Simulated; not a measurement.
# The cost of calculations on La16O25

The system is a supercell of composition La16O25 with a charge of +1 per cell. A run at the HSE06 level (41 atoms, 1×1×1 shifted k mesh) finished in 5.8 min, on 8 threads of an AMD EPYC 7R43 (Zen 3), building on an earlier run. Every run below took under ten minutes.

Cell: 41 atoms, edges of 7.881, 7.881 and 12.376 Å, angles of 90°, 90° and 120°, 16.24 Å³ per atom. Single points with forces, computed with an electronic-structure code. Settings: a 1×1×1 shifted k mesh; spin-polarised; total moment held. Hardware for each run: 8 threads of an AMD EPYC 7R43 (Zen 3).
- PBE (plane waves to 550 eV with PAW (an earlier set)): 29 s; gap 0.04 eV, largest force 0.022 eV/Å, net moment 1.00 μB
- r²SCAN (plane waves to 500 eV with PAW (an earlier set)): 44 s; gap 0.08 eV, largest force 0.412 eV/Å, net moment 1.00 μB
- HSE06 (plane waves to 420 eV with PAW (an earlier set); started from an earlier run; also populations, field gradients and analysis of states): 5.8 min; gap 0.51 eV, largest force 1.597 eV/Å, net moment 1.00 μB

No ratio to PBE is drawn for r²SCAN or HSE06, since the runs differ in settings. At one k point in this cell, the results of HSE06 may be off.

The HSE06 run was launched with `dft run input.yaml --threads 8 --pin off --max-ram 19783MiB --backend cpu --events-out ev --progress --plain --runs-dir out`.

Each time is the wall time of a single run on a shared host, where other jobs can slow it. The times of the program are those of a development build of December 2026. With spin, its times can include a search for a lower state. Gaps lie between the cell's highest filled and lowest empty level on the k mesh. The 1×1×1 mesh is coarse, and a denser one would cost more. Results belong to these settings; their convergence is not shown here.
